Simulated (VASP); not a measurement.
CdZnSe4S2: results and run times by method

The system is a crystal of composition CdZnSe4S2. A run at the r²SCAN level (8 atoms, 6×8×4 k mesh) finished in 29 min in VASP, with 1 MPI rank on an AMD EPYC (Zen 5).

Cell: 8 atoms, space group Pm, edges of 6.484, 3.870 and 8.757 Å, angles of 90°, 94.8° and 90°, 27.37 Å³ per atom. Single points with forces, stress and fields on a grid, run with VASP 6.6.1. Settings: a 6×8×4 k mesh; no spin polarisation.

Method  Basis                        Gap (eV)  Pressure (GPa)  Largest force (eV/Å)  Wall time  Hardware
PBE     PAW (Cd, S, Se, Zn), 500 eV  none      0.2             0.053                 10 min     1 MPI rank, virtual AMD Turin
r²SCAN  PAW (Cd, S, Se, Zn), 550 eV  0.01      −1.5            0.450                 29 min     1 MPI rank, AMD EPYC (Zen 5)

No cost ratio is given, since the runs differ in hardware and settings. The time of r²SCAN includes a first step with PBE, which took 8.5 min. A busy host probably lengthened the run of PBE.

Each step of the r²SCAN run was launched with:
    mpirun -np 1 vasp_std > vasp.out

Each time is the wall time of a single run on a host shared with other jobs, which makes it rough. Gaps are read on the k mesh, which can miss the band edges. Results belong to these settings; their convergence is not shown here.
